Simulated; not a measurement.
# Mg2PdAu: results and run times by method

The system is a crystal of composition Mg2PdAu. A relaxation of cell and atoms at the r²SCAN level (4 atoms, 12×12×12 k mesh) took 67 s, on 1 thread of an Intel Xeon Platinum 8375C (Ice Lake). Every run below took under five minutes.

Starting cell: 4 atoms, space group Fm-3m, edges of 4.594 Å, angles of 60°, 17.14 Å³ per atom. Relaxations of cell and atoms, run with an electronic-structure code. Settings: a 12×12×12 k mesh; no spin polarisation.
- PBE (plane waves to 420 eV with PAW): 16 s on 1 thread of an Intel Xeon 6975P-C (Granite Rapids); relaxed volume 17.06 Å³/atom, no gap
- r²SCAN (plane waves to 500 eV with PAW): 67 s on 1 thread of an Intel Xeon Platinum 8375C (Ice Lake); relaxed volume 16.54 Å³/atom, no gap

No cost ratio is given, since the runs differ in hardware and settings.

The r²SCAN run was launched with `dft run input.yaml --threads 1 --pin off --max-ram 2560MiB --backend cpu --events-out ev --progress --plain --runs-dir out`.

Each time is the wall time of a single run on a host shared with other jobs, which makes it rough. The program was a development build of December 2026, and later builds may differ in speed. Results belong to these settings; their convergence is not shown here.
